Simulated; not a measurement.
# Timings for Pd3H2: PBE, PBE0 and more

Pd3H2 has 5 atoms, and is taken here as neutral and with spin multiplicity 3, which need not be its ground state. A run at the PBE0-D4/def2-TZVPD level (138 basis functions) took 19 s, on 4 threads of an Arm Neoverse V1. Every run below took under a minute.

Neighbour distances: Pd–Pd 2.53 to 2.74 Å, Pd–H 1.61 to 1.80 Å. Single points, computed with an electronic-structure code. Settings: def2-TZVPD (138 functions); unrestricted; no search from other starts; core potential. Each one ran with 4 threads of an Arm Neoverse V1.

| Method | Energy (hartree) | Wall time | Notes |
| --- | --- | --- | --- |
| PBE-D4 | −384.98280 | 10 s | started from an earlier run |
| r²SCAN-D4 | −385.04053 | 23 s | started from an earlier run |
| PBE0-D4 | −384.85759 | 19 s |  |

No ratio to PBE-D4 is drawn for r²SCAN-D4 or PBE0-D4, because of different settings or a start from an earlier run.

The PBE0-D4 run was launched with `dft run in.yaml --threads 4 --pin off --events-out ev --progress --plain --max-ram 3916MiB`.

Times are wall-clock times, each measured once on a shared host, where other jobs can slow it. The times of the program are those of a development build of December 2026. Results belong to these settings; their convergence is not shown here.
